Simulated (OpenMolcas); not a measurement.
# Timings for H3S: PBE, CCSD and more

H3S has 4 atoms, and is taken here with a charge of +2 and with spin multiplicity 2. A run at the CCSD/STO-3G level (12 basis functions) took 2.6 s in OpenMolcas, on 1 thread of an Intel Xeon Platinum 8488C (Sapphire Rapids).

Neighbour distances: S–H 1.36 Å. Single points, computed with OpenMolcas 26.06. Settings: STO-3G (12 functions). Each one ran with 1 thread of an Intel Xeon Platinum 8488C (Sapphire Rapids).

| Method | Energy (hartree) | Wall time | Notes |
| --- | --- | --- | --- |
| PBE | −394.34612 | 4.8 s | unrestricted |
| SVWN5 | −393.10149 | 3.6 s | unrestricted |
| r²SCAN | −394.51964 | 6.0 s | unrestricted |
| HF | −393.94292 | 1.9 s | unrestricted |
| B3LYP | −394.53656 | 5.1 s | unrestricted |
| M06-2X | −394.54135 | 5.7 s | unrestricted |
| PBE0 | −394.40574 | 4.5 s | unrestricted |
| CCSD | −393.99522 | 2.6 s | 5 frozen orbitals; restricted open-shell |

On like hardware and at like settings, r²SCAN took about 1.2 times as long as PBE, and PBE0 about as long. No ratio to PBE is drawn for CCSD, since the runs differ in settings.

The CCSD run was launched with `pymolcas test.inp > test.log`.

Times are wall-clock times, each measured once on a shared host, where other jobs can slow it. The results hold for the settings shown, and need not be converged.
